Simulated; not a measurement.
Timings for BeNH2: PBE, CCSD(T) and more

BeNH2 has 4 atoms, and is taken here with a charge of +1 and with spin multiplicity 3, which need not be its ground state. A run at the CCSD(T)/def2-QZVPP level (153 basis functions) took 9.5 s, on 4 threads of an Arm Neoverse V2. Every run below took under ten seconds.

Neighbour distances: Be–N 1.67 Å, N–H 1.02 Å, Be–H 1.46 Å. Single points, computed with an electronic-structure code. Settings: def2-QZVPP (153 functions); unrestricted.

Method   Energy (hartree)  Correlation energy (hartree)  Wall time  Hardware                    Notes
BLYP     −70.25659         –                             3.0 s      1 thread, Arm Neoverse V2
PBE      −70.17018         –                             2.5 s      1 thread, Arm Neoverse V2
B97M-V   −70.28515         –                             8.5 s      1 thread, Arm Neoverse V2
r²SCAN   −70.23419         –                             5.5 s      1 thread, Arm Neoverse V2
HF       −69.88860         –                             2.0 s      1 thread, Arm Neoverse V2
B3LYP    −70.28076         –                             3.3 s      1 thread, Arm Neoverse V2
PBE0     −70.17729         –                             2.8 s      1 thread, Arm Neoverse V2
ωB97M-V  −70.23450         –                             9.0 s      1 thread, Arm Neoverse V2
B2PLYP   −70.20886         –                             9.0 s      1 thread, Arm Neoverse V2   2 frozen orbitals
CCSD(T)  −70.11270         −0.22410                      9.5 s      4 threads, Arm Neoverse V2  2 frozen orbitals

No ratio to PBE is drawn for the higher levels, because of different hardware or searches for a lower state.

The CCSD(T) run was launched with:
    dft run in.yaml --threads 4 --pin off --events-out ev --progress --plain --max-ram 9574MiB

Each time is the wall time of a single run on a host shared with other jobs, which makes it rough. The times of the program are those of a development build of December 2026. Unless noted, its times include a search for a lower state from other starts. The results hold for the settings shown, and need not be converged.
